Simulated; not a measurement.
Timings for C2H7InO: PBE, CCSD(T) and more

C2H7InO has 11 atoms, and is taken here as neutral and with spin multiplicity 1. A run at the CCSD(T)/def2-TZVPP level (241 basis functions) finished in 1.7 min, on 8 threads of an Arm Neoverse V1. Every run below took under five minutes.

Neighbour distances: In–O 2.01 Å, C–O 1.39 Å, C–H 1.09 to 1.10 Å. No bond of normal length joins CH3InO and CH4, which come within 2.45 Å. The geometry need not be a minimum. Single points, run with an electronic-structure code. Settings: core potential. Hardware for each run: 8 threads of an Arm Neoverse V1.

Method     Basis                       Energy (hartree)  Correlation energy (hartree)  HOMO–LUMO gap (eV)  Wall time  Notes
LDA        def2-TZVPP (241 functions)  −344.23095        –                             –                   0.75 s
PBE-D4     def2-TZVPP (241 functions)  −345.68521        –                             –                   1.1 s
B97M-V     def2-TZVPP (241 functions)  −345.85358        –                             –                   5.0 s
r²SCAN-D4  def2-TZVPP (241 functions)  −345.85374        –                             –                   2.1 s
B3LYP-D4   def2-TZVPP (241 functions)  −345.96900        –                             –                   1.5 s
PBE0-D4    def2-TZVPP (241 functions)  −345.69276        –                             5.37                1.6 s
ωB97M-V    def2-TZVPP (241 functions)  −345.73755        –                             –                   4.3 s
PBE-QIDH   def2-TZVPP (241 functions)  −345.45833        –                             –                   3.0 s      7 frozen orbitals
MP2        def2-QZVPP (463 functions)  −345.10081        −1.11996                      –                   11 s       7 frozen orbitals
RPA@PBE    def2-TZVPP (241 functions)  −345.31704        −1.40029                      –                   4.3 s      7 frozen orbitals
CCSD(T)    def2-TZVPP (241 functions)  −344.91666        −0.94508                      –                   1.7 min    7 frozen orbitals

On like hardware and at like settings, PBE-QIDH/def2-TZVPP took about 2.7 times as long as PBE-D4/def2-TZVPP, RPA@PBE/def2-TZVPP about 3.9 times and CCSD(T)/def2-TZVPP about 91 times. No ratio to PBE-D4/def2-TZVPP is drawn for MP2/def2-QZVPP, since the runs differ in settings.

The CCSD(T)/def2-TZVPP run was launched with:
    dft run in.yaml --threads 8 --pin off --events-out ev --progress --plain --max-ram 19148MiB

Each time is the wall time of a single run on a shared host, where other jobs can slow it. The times of the program are those of a development build of December 2026. Unless noted, its times include a search for a lower state from other starts. Results belong to these settings; their convergence is not shown here.
